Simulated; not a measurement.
# Timings for CH4BSi: r²SCAN, PBE0 and more

CH4BSi (SMILES CB=[SiH]) has 7 atoms, and is taken here as neutral and with spin multiplicity 2. A geometry optimisation at the PBE0-D4/def2-TZVP level (123 basis functions) needed 72 s, on 2 threads of an Arm Neoverse V2.

Neighbour distances: B–Si 1.78 Å, B–C 1.57 Å, Si–H 1.46 Å, C–H 1.09 Å. Single points, computed with an electronic-structure code. Settings: unrestricted. Each one ran with 1 thread of an Intel Xeon at 2.5 GHz (Skylake/Cascade Lake).

| Method | Basis | Energy (hartree) | Wall time | Notes |
| --- | --- | --- | --- | --- |
| r²SCAN-D4 | def2-SVP (66 functions) | −354.51258 | 7.2 s | no search from other starts |
| HF | STO-3G (23 functions) | −349.53043 | 1.7 s |  |

No cost ratio is given, since the runs differ in settings. ⟨S²⟩ of the unrestricted determinant reaches 1.42, against 0.75 for a pure spin state.

Neighbour distances at the start: B–Si 1.79 Å, B–C 1.57 Å, Si–H 1.46 Å, C–H 1.09 Å. Geometry optimisation, run with an electronic-structure code. Settings: def2-TZVP (123 functions); unrestricted. PBE0-D4 took 72 s on 2 threads of an Arm Neoverse V2. Result: energy −354.58446 hartree, dipole 1.52 D.

The PBE0-D4/def2-TZVP run was launched with `dft run in.yaml --threads 2 --pin off --events-out ev --progress --plain --max-ram 4352MiB`.

Each time is the wall time of a single run on a shared host, where other jobs can slow it. The program was a development build of December 2026, and later builds may differ in speed. Unless noted, its times include a search for a lower state from other starts. Results belong to these settings; their convergence is not shown here.
